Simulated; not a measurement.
How long does CCSDT(Q) take for TiHO?

TiHO has 3 atoms, and is taken here with a charge of +1 and with spin multiplicity 3, which need not be its ground state. A run at the CCSDT(Q)/def2-TZVPP level (109 basis functions) finished in 2.2 min, on one NVIDIA H100 GPU and 2 threads of an AMD EPYC 7R13 (Zen 3). Every run below took under five minutes.

Neighbour distances: Ti–O 1.72 Å, O–H 0.96 Å. Single points, computed with an electronic-structure code. Settings: unrestricted.

Method    Basis                       Energy (hartree)  Correlation energy (hartree)  Wall time  Hardware                                            Notes
PBE       def2-TZVPP (109 functions)  −924.75220        –                             30 s       1 × NVIDIA H100 + 2 threads, AMD EPYC 7R13 (Zen 3)
revPBE    def2-TZVPP (109 functions)  −924.93525        –                             59 s       1 × NVIDIA H100 + 2 threads, AMD EPYC 7R13 (Zen 3)
r²SCAN    def2-TZVPP (109 functions)  −924.98894        –                             49 s       1 × NVIDIA H100 + 2 threads, AMD EPYC 7R13 (Zen 3)
HF        def2-TZVPP (109 functions)  −923.70974        –                             18 s       1 thread, AMD EPYC 7R13 (Zen 3)
B3LYP     def2-TZVPP (109 functions)  −925.07153        –                             18 s       1 × NVIDIA H100 + 2 threads, AMD EPYC 7R13 (Zen 3)
PBE0      def2-TZVPP (109 functions)  −924.77376        –                             30 s       1 × NVIDIA H100 + 2 threads, AMD EPYC 7R13 (Zen 3)
ωB97M-V   def2-TZVPP (109 functions)  −924.97481        –                             91 s       1 × NVIDIA H100 + 2 threads, AMD EPYC 7R13 (Zen 3)
B2PLYP    def2-TZVPP (109 functions)  −924.75760        –                             88 s       1 × NVIDIA H100 + 2 threads, AMD EPYC 7R13 (Zen 3)  10 frozen orbitals
RPA@PBE   def2-TZVPP (109 functions)  −924.16537        −0.52057                      68 s       1 × NVIDIA H100 + 2 threads, AMD EPYC 7R13 (Zen 3)  10 frozen orbitals
CCSD(T)   def2-TZVPP (109 functions)  −924.01827        −0.31262                      61 s       1 × NVIDIA H100 + 2 threads, AMD EPYC 7R13 (Zen 3)  10 frozen orbitals
CCSD(T)   def2-QZVPP (180 functions)  −924.05876        −0.33327                      34 s       1 × NVIDIA H100 + 2 threads, AMD EPYC 7R13 (Zen 3)  10 frozen orbitals
CCSDT(Q)  def2-TZVPP (109 functions)  −924.02024        −0.31459                      2.2 min    1 × NVIDIA H100 + 2 threads, AMD EPYC 7R13 (Zen 3)  10 frozen orbitals

No ratio to PBE/def2-TZVPP is drawn for the higher levels, because of different settings or searches for a lower state. Some correlated runs don't start from the lowest Hartree–Fock determinant. CCSDT(Q)/def2-TZVPP lies 1.97 millihartree below CCSD(T)/def2-TZVPP.

The CCSDT(Q)/def2-TZVPP run was launched with:
    dft run in.yaml --threads 2 --pin off --events-out ev --progress --plain --max-ram 24576MiB --backend cuda --devices 0, --max-vram 18GiB

Times are wall-clock times, each measured once on a host shared with other jobs, which makes it rough. Other jobs may have used the GPU too. The program was a development build of December 2026, and later builds may differ in speed. Unless noted, its times include a search for a lower state from other starts. Results belong to these settings; their convergence is not shown here.
